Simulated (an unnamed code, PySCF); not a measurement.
# Timings for C2H4ClF: PBE, CCSD(T) and more

C2H4ClF has 8 atoms, and is taken here as neutral and with spin multiplicity 1. A run at the CCSD(T)/def2-TZVPP level (191 basis functions) finished in 75 s in the unnamed code, on 2 threads of an Arm Neoverse V1.

Neighbour distances: C–Cl 1.78 Å, C–F 1.36 Å, C–C 1.50 Å, C–H 1.09 Å. Single points, computed with the unnamed code. Hardware for each run: 2 threads of an Arm Neoverse V1.

| Method | Basis | Energy (hartree) | Correlation energy (hartree) | HOMO–LUMO gap (eV) | Wall time | Notes |
| --- | --- | --- | --- | --- | --- | --- |
| BLYP-D4 | def2-TZVPP (191 functions) | −638.71047 | – | – | 2.0 s |  |
| PBE-D4 | def2-TZVPP (191 functions) | −638.36803 | – | – | 2.1 s |  |
| B97M-V | def2-TZVPP (191 functions) | −638.59917 | – | – | 11 s |  |
| r²SCAN-D4 | def2-TZVPP (191 functions) | −638.63487 | – | – | 4.5 s |  |
| HF | STO-3G (28 functions) | −629.75587 | – | – | 0.15 s |  |
| B3LYP-D4 | def2-TZVPP (191 functions) | −638.78067 | – | – | 3.0 s |  |
| PBE0-D4 | def2-TZVPP (191 functions) | −638.41547 | – | 9.47 | 2.7 s |  |
| ωB97M-V | def2-TZVPP (191 functions) | −638.66345 | – | – | 9.5 s |  |
| PBE-QIDH | def2-TZVPP (191 functions) | −638.30519 | – | – | 5.5 s | 8 frozen orbitals |
| MP2 | def2-QZVPP (361 functions) | −637.96285 | −0.85163 | – | 21 s | 8 frozen orbitals |
| RPA@PBE | def2-TZVPP (191 functions) | −638.30698 | −1.26240 | – | 5.5 s | 8 frozen orbitals |
| CCSD(T) | def2-TZVPP (191 functions) | −637.94238 | −0.85198 | – | 75 s | 8 frozen orbitals |

With matching settings and hardware, PBE-QIDH/def2-TZVPP took about 2.6 times as long as PBE-D4/def2-TZVPP, RPA@PBE/def2-TZVPP about 2.6 times and CCSD(T)/def2-TZVPP about 36 times. No ratio to PBE-D4/def2-TZVPP is drawn for MP2/def2-QZVPP, since the runs differ in settings.

Neighbour distances: C–Cl 1.78 Å, C–F 1.36 Å, C–C 1.50 Å, C–H 1.09 Å. NMR calculations, computed with PySCF 2.14.0 (with in-house routines). Settings: pcSseg-2 (207 functions); density fitting. Hardware for each run: 1 thread of an Intel Xeon Platinum 8259CL (Cascade Lake).

| Method | Mean C shielding (ppm) | Mean H shielding (ppm) | HOMO–LUMO gap (eV) |
| --- | --- | --- | --- |
| KT3 | 112.8 | 28.67 | 6.87 |
| ωB97X-D | 116.6 | 28.80 | 12.88 |

With matching settings and hardware, ωB97X-D took about as long as KT3.

The CCSD(T)/def2-TZVPP run was launched with `dft run in.yaml --threads 2 --pin off --events-out ev --progress --plain --max-ram 4352MiB`.

Each time is the wall time of a single run on a host shared with other jobs, which makes it rough. The unnamed code was a development build of December 2026, and later builds may differ in speed. Unless noted, its times include a search for a lower state from other starts. Results belong to these settings; their convergence is not shown here.
